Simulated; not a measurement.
# How long does HSE06 take for Zr27GaC3H9O54?

The system is a slab of composition Zr27GaC3H9O54. A run at the HSE06-D3(BJ) level (94 atoms, 1×1×1 k mesh) finished in 17 min, on 8 threads of an AMD EPYC (Zen 3).

Cell: 94 atoms, edges of 10.798, 10.798 and 22.847 Å, angles of 90°, 90° and 60°. Single points, computed with an electronic-structure code. Settings: a 1×1×1 k mesh; no spin polarisation.
- PBE (plane waves to 420 eV with PAW; also forces): 70 s on 8 threads of an AMD EPYC (Zen 3); gap 2.25 eV, largest force 0.590 eV/Å
- r²SCAN (plane waves to 500 eV with PAW; also forces): 58 s on 8 threads of an Arm Neoverse V2; gap 2.66 eV, largest force 0.497 eV/Å
- HSE06-D3(BJ) (plane waves to 420 eV with PAW): 17 min on 8 threads of an AMD EPYC (Zen 3); gap 3.61 eV
- HSE06-D3(BJ) (plane waves to 420 eV with PAW): 20 s on one NVIDIA H100 GPU and 4 threads of an AMD EPYC 7R13 (Zen 3); gap 3.61 eV

No ratio to PBE is drawn for r²SCAN, HSE06-D3(BJ) (CPU) or HSE06-D3(BJ) (GPU), since the runs differ in hardware or settings. The gap is 1.36 eV wider with HSE06-D3(BJ) (CPU) than with PBE.

The HSE06-D3(BJ) (CPU) run was launched with `dft run input.yaml --threads 8 --pin off --max-ram 15360MiB --backend cpu --events-out ev --progress --plain --runs-dir out`.

Each time is the wall time of a single run on a shared host, where other jobs can slow it. Other jobs may have used the GPU too. The times of the program are those of a development build of December 2026. Gaps lie between the cell's highest filled and lowest empty level on the k mesh. The results hold for the settings shown, and need not be converged.
